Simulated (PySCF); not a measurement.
# Timings for MgB2AsH5: HF and B3LYP

MgB2AsH5 has 9 atoms, and is taken here with a charge of +2 and with spin multiplicity 1. A run at the B3LYP-D3(BJ)/def2-TZVP level (172 basis functions) needed 12 s in PySCF, on 1 thread of an AMD EPYC.

Neighbour distances include: Mg–As 2.62 Å, B–As 2.08 Å, B–B 1.65 Å, As–H 1.51 Å. Single points, run with PySCF 2.14.0 (with in-house routines). Settings: density fitting. Hardware for each run: 1 thread of an AMD EPYC.

| Method | Basis | Energy (hartree) | HOMO–LUMO gap (eV) | Wall time |
| --- | --- | --- | --- | --- |
| HF | def2-TZVPD (208 functions) | −2485.43003 | 8.60 | 5.7 s |
| B3LYP-D3(BJ) | def2-TZVP (172 functions) | −2488.02409 | 2.91 | 12 s |

No cost ratio is given, since the runs differ in settings.

Each time is the wall time of a single run on a host shared with other jobs, which makes it rough. Results belong to these settings; their convergence is not shown here.
